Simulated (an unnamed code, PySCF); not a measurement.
# C3H3BrO at 3 levels of theory: results, times and hardware

C3H3BrO (SMILES CC(Br)=C=O) has 8 atoms, and is taken here as neutral and with spin multiplicity 1.

Neighbour distances: C–Br 1.93 Å, C–O 1.16 Å, C–C 1.30 to 1.49 Å, C–H 1.09 Å. Single points, computed with the unnamed code. Each run used 2 threads of an Intel Xeon at 2.7 GHz.

| Method | Basis | Energy (hartree) | Wall time | Notes |
| --- | --- | --- | --- | --- |
| r²SCAN-D4 | def2-SVP (103 functions) | −2764.89311 | 2.0 s | no search from other starts |
| HF | STO-3G (41 functions) | −2732.39694 | 0.26 s |  |

No ratio is drawn from the two times, since the runs differ in settings.

Neighbour distances: C–Br 1.93 Å, C–O 1.16 Å, C–C 1.30 to 1.49 Å, C–H 1.09 Å. TDDFT calculation with polarisability, run with PySCF 2.14.0 (with in-house routines). Settings: def2-SVPD (148 functions); density fitting; PBE0 (6 singlets and 2 triplets). Result: lowest singlet excitation 2.62 eV, HOMO–LUMO gap 4.48 eV.

The r²SCAN-D4/def2-SVP run was launched with `dft run input.yaml --threads 2 --pin off --max-ram 4350MiB --events-out events.jsonl --progress --plain --runs-dir runs`.

Each time is the wall time of a single run on a shared host, where other jobs can slow it. The times of the unnamed code are those of a development build of December 2026. Unless noted, its times include a search for a lower state from other starts. The results hold for the settings shown, and need not be converged.
